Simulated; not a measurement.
# How long does r²SCAN take for GaBSnSiH4?

GaBSnSiH4 has 8 atoms, and is taken here as neutral and with spin multiplicity 1. A run at the r²SCAN-D4/def2-SVP level (110 basis functions) took 1.1 s, on 2 threads of an Intel Xeon 6975P-C (Granite Rapids). Every run below took under ten seconds.

Neighbour distances include: Ga–Sn 2.84 Å, Sn–Si 2.34 Å, Ga–B 2.17 Å, Si–H 1.48 Å. Single points, computed with an electronic-structure code. Each one ran with 2 threads of an Intel Xeon 6975P-C (Granite Rapids).

| Method | Basis | Energy (hartree) | HOMO–LUMO gap (eV) | Wall time | Notes |
| --- | --- | --- | --- | --- | --- |
| r²SCAN-D4 | def2-SVP (110 functions) | −2455.50445 | 1.56 | 1.1 s | no search from other starts; core potential |
| HF | STO-3G (63 functions) | −8176.28572 | – | 2.0 s |  |

No ratio is drawn from the two times, since the runs differ in settings.

The r²SCAN-D4/def2-SVP run was launched with `dft run input.yaml --threads 2 --pin off --max-ram 4350MiB --events-out events.jsonl --progress --plain --runs-dir runs`.

Times are wall-clock times, each measured once on a host shared with other jobs, which makes it rough. The times of the program are those of a development build of December 2026. Unless noted, its times include a search for a lower state from other starts. The results hold for the settings shown, and need not be converged.
